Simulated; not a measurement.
# Timings for YMn3N4: PBE and r²SCAN

The system is a crystal of composition YMn3N4. A run at the r²SCAN level (8 atoms, 10×8×6 k mesh) took 3.5 min, on 1 thread of an Intel Xeon Platinum 8375C (Ice Lake).

Cell: 8 atoms, space group Pmmm, edges of 3.047, 4.521 and 6.098 Å, angles of 90°, 10.50 Å³ per atom. Single points with forces, stress and populations, computed with an electronic-structure code. Settings: spin-polarised. Each one ran with 1 thread of an Intel Xeon Platinum 8375C (Ice Lake).

| Method | Basis | k mesh | Gap (eV) | Pressure (GPa) | Largest force (eV/Å) | Net moment (μB) | Wall time |
| --- | --- | --- | --- | --- | --- | --- | --- |
| PBE | PAW, 420 eV | 8×6×4 | none | 0.3 | 0.012 | 10.33 | 53 s |
| r²SCAN | PAW, 500 eV | 10×8×6 | none | 3.2 | 0.087 | 11.31 | 3.5 min |

No cost ratio is given, since the runs differ in settings.

The r²SCAN run was launched with `dft run input.yaml --threads 1 --pin off --max-ram 2560MiB --backend cpu --events-out ev --progress --plain --runs-dir out`.

Times are wall-clock times, each measured once on a shared host, where other jobs can slow it. The program was a development build of December 2026, and later builds may differ in speed. With spin, its times can include a search for a lower state. Some runs may not have reached the lowest state. The results hold for the settings shown, and need not be converged.
